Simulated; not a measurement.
# What r²SCAN and CCSD(T) cost for C6H8N2

C6H8N2 (SMILES C=Cc1cc(N)c[nH]1) has 16 atoms, and is taken here as neutral and with spin multiplicity 1. A run at the CCSD(T)/def2-SVP level (152 basis functions) needed 3.8 min, on 2 threads of an AMD EPYC (Zen 3).

Neighbour distances: C–N 1.37 to 1.40 Å, C–C 1.35 to 1.45 Å, N–H 1.01 to 1.02 Å, C–H 1.09 Å. Single points, run with an electronic-structure code. Hardware for each run: 2 threads of an AMD EPYC (Zen 3).

| Method | Basis | Energy (hartree) | Correlation energy (hartree) | Wall time | Notes |
| --- | --- | --- | --- | --- | --- |
| MP2 | def2-TZVPP (360 functions) | −342.22633 | −1.37523 | 72 s | 8 frozen orbitals |
| CCSD(T) | def2-SVP (152 functions) | −341.69682 | −1.22381 | 3.8 min | 8 frozen orbitals |

No cost ratio is given, since the runs differ in settings.

Another geometry was used too. Neighbour distances: C–N 1.36 to 1.39 Å, C–C 1.33 to 1.44 Å, N–H 1.00 to 1.01 Å, C–H 1.07 to 1.08 Å. Single point, run with an electronic-structure code. Settings: def2-SVP (152 functions); no search from other starts. r²SCAN-D4 took 14 s on 2 threads of an AMD EPYC (Zen 3). Result: energy −342.48021 hartree, HOMO–LUMO gap 3.21 eV.

The CCSD(T)/def2-SVP run was launched with `dft run input.yaml --threads 2 --pin off --max-ram 5220MiB --events-out events.jsonl --progress --plain --runs-dir runs`.

Each time is the wall time of a single run on a host shared with other jobs, which makes it rough. The program was a development build of December 2026, and later builds may differ in speed. Unless noted, its times include a search for a lower state from other starts. Results belong to these settings; their convergence is not shown here.
